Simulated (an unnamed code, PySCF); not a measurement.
# C5H7ClS at 4 levels of theory: results, times and hardware

C5H7ClS (SMILES S=C1CCCC1Cl) has 14 atoms, and is taken here as neutral and with spin multiplicity 1. A run at the CCSD(T)/def2-SVP level (141 basis functions) took 25 s in the unnamed code, on 4 threads of an Arm Neoverse V1.

Neighbour distances: C–Cl 1.83 Å, C–S 1.63 Å, C–C 1.52 to 1.54 Å, C–H 1.10 to 1.11 Å. Single points, computed with the unnamed code. Each one ran with 4 threads of an Arm Neoverse V1.

| Method | Basis | Energy (hartree) | Correlation energy (hartree) | Wall time | Notes |
| --- | --- | --- | --- | --- | --- |
| MP2 | def2-TZVPP (337 functions) | −1051.71056 | −1.19380 | 11 s | 15 frozen orbitals |
| CCSD(T) | def2-SVP (141 functions) | −1051.06631 | −1.05542 | 25 s | 15 frozen orbitals |

No ratio is drawn from the two times, since the runs differ in settings.

Another geometry was used too. Neighbour distances: C–Cl 1.81 Å, C–S 1.62 Å, C–C 1.50 to 1.53 Å, C–H 1.09 Å. NMR calculation with field gradients and a triplet excitation, computed with PySCF 2.14.0 (with in-house routines). Settings: aug-pcSseg-1 (259 functions); density fitting; B3LYP. Result: mean C shielding 84.6 ppm, mean H shielding 28.76 ppm, HOMO–LUMO gap 3.60 eV.

Neighbour distances: C–Cl 1.81 Å, C–S 1.62 Å, C–C 1.50 to 1.53 Å, C–H 1.09 Å. Single point, computed with the unnamed code. Settings: def2-SVP (141 functions); no search from other starts. r²SCAN-D4 took 2.1 s on 4 threads of an Arm Neoverse V1. Result: energy −1052.54212 hartree.

The CCSD(T)/def2-SVP run was launched with `dft run input.yaml --threads 4 --pin off --max-ram 7830MiB --events-out events.jsonl --progress --plain --runs-dir runs`.

Times are wall-clock times, each measured once on a shared host, where other jobs can slow it. The unnamed code was a development build of December 2026, and later builds may differ in speed. Unless noted, its times include a search for a lower state from other starts. Results belong to these settings; their convergence is not shown here.
